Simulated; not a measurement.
# What BLYP and CCSD(T) cost for C2H3FGe

C2H3FGe (SMILES FC#[C][GeH3]) has 7 atoms, and is taken here as neutral and with spin multiplicity 1. A run at the CCSD(T)/def2-TZVPP level (183 basis functions) finished in 21 s, on 2 threads of an Intel Xeon 6975P-C (Granite Rapids).

Neighbour distances: Ge–C 1.89 Å, C–F 1.27 Å, C–C 1.20 Å, Ge–H 1.53 Å. Single points, run with an electronic-structure code. Hardware for each run: 2 threads of an Intel Xeon 6975P-C (Granite Rapids).

| Method | Basis | Energy (hartree) | Correlation energy (hartree) | HOMO–LUMO gap (eV) | Dipole (D) | Wall time | Notes |
| --- | --- | --- | --- | --- | --- | --- | --- |
| BLYP-D4 | def2-TZVPP (183 functions) | −2254.86130 | – | 6.40 | – | 1.1 s |  |
| revPBE-D4 | def2-TZVPP (183 functions) | −2254.63015 | – | 6.46 | – | 1.2 s |  |
| B97M-V | def2-TZVPP (183 functions) | −2254.41139 | – | 7.00 | – | 3.7 s |  |
| r²SCAN-D4 | def2-TZVPP (183 functions) | −2254.73320 | – | 6.97 | 0.37 | 2.3 s | also forces |
| HSE06-D4 | def2-TZVPP (183 functions) | −2254.37134 | – | 7.87 | – | 1.8 s |  |
| PBE0-D4 | def2-TZVPP (183 functions) | −2254.37951 | – | 8.66 | – | 1.8 s |  |
| r²SCAN0-D4 | def2-TZVPP (183 functions) | −2254.68937 | – | 9.00 | – | 2.2 s |  |
| PBE-QIDH | def2-TZVPP (183 functions) | −2254.02318 | – | – | – | 2.7 s | 12 frozen orbitals |
| MP2 | def2-QZVPP (350 functions) | −2253.42209 | −1.10946 | – | – | 10 s | 12 frozen orbitals |
| RPA@PBE | def2-TZVPP (183 functions) | −2253.45789 | −1.25666 | – | – | 2.5 s | 12 frozen orbitals |
| CCSD(T) | def2-TZVPP (183 functions) | −2253.11548 | −0.85233 | – | – | 21 s | 12 frozen orbitals |

At the same numerical settings on the same kind of machine, PBE-QIDH/def2-TZVPP took about 2.5 times as long as BLYP-D4/def2-TZVPP, RPA@PBE/def2-TZVPP about 2.2 times and CCSD(T)/def2-TZVPP about 19 times. No ratio to BLYP-D4/def2-TZVPP is drawn for r²SCAN-D4/def2-TZVPP or MP2/def2-QZVPP, since the runs differ in settings.

The CCSD(T)/def2-TZVPP run was launched with `dft run in.yaml --threads 2 --pin off --events-out ev --progress --plain --max-ram 4352MiB`.

Each time is the wall time of a single run on a shared host, where other jobs can slow it. The program was a development build of December 2026, and later builds may differ in speed. Unless noted, its times include a search for a lower state from other starts. Results belong to these settings; their convergence is not shown here.
